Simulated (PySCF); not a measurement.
# C5H9FSe at 2 levels of theory: results, times and hardware

C5H9FSe (SMILES CC=C[Se]C(C)F) has 16 atoms, and is taken here as neutral and with spin multiplicity 1. An NMR calculation at the PBE0/pcSseg-1 level (188 basis functions) took 83 s in PySCF, on 1 thread of an Intel Xeon at 2.5 GHz. Every run below took under five minutes.

Neighbour distances: C–Se 1.91 to 1.98 Å, C–F 1.37 Å, C–C 1.32 to 1.51 Å, C–H 1.08 to 1.10 Å. NMR calculations, run with PySCF 2.14.0 (with in-house routines). Settings: pcSseg-1 (188 functions); density fitting.

| Method | Mean C shielding (ppm) | Mean H shielding (ppm) | HOMO–LUMO gap (eV) | Wall time | Hardware | Notes |
| --- | --- | --- | --- | --- | --- | --- |
| PBE0 | 103.3 | 28.40 | 6.19 | 83 s | 1 thread, Intel Xeon at 2.5 GHz | also fields on a grid |
| mPW1PW91 | 102.3 | 28.45 | 6.21 | 29 s | 1 thread, Arm Neoverse V1 | also field gradients |

No cost ratio is given, since the runs differ in hardware and settings.

Each time is the wall time of a single run on a shared host, where other jobs can slow it. Results belong to these settings; their convergence is not shown here.
